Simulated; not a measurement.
# How long does r²SCAN take for AlBSiAsH2?

AlBSiAsH2 has 6 atoms, and is taken here with a charge of −1 and with spin multiplicity 1. A run at the r²SCAN-D4/def2-SVPD level (122 basis functions) took 2.9 s, on 2 threads of an Arm Neoverse V1.

Neighbour distances include: Al–As 2.35 Å, B–As 1.93 Å, Al–Si 2.35 Å, B–Si 1.94 Å. Single points, run with an electronic-structure code. Hardware for each run: 2 threads of an Arm Neoverse V1.

| Method | Basis | Energy (hartree) | Wall time | Notes |
| --- | --- | --- | --- | --- |
| r²SCAN-D4 | def2-SVPD (122 functions) | −2793.33801 | 2.9 s | no search from other starts |
| HF | STO-3G (43 functions) | −2759.20327 | 0.22 s |  |

No ratio is drawn from the two times, since the runs differ in settings.

The r²SCAN-D4/def2-SVPD run was launched with `dft run input.yaml --threads 2 --pin off --max-ram 4350MiB --events-out events.jsonl --progress --plain --runs-dir runs`.

Times are wall-clock times, each measured once on a shared host, where other jobs can slow it. The times of the program are those of a development build of December 2026. Unless noted, its times include a search for a lower state from other starts. Results belong to these settings; their convergence is not shown here.
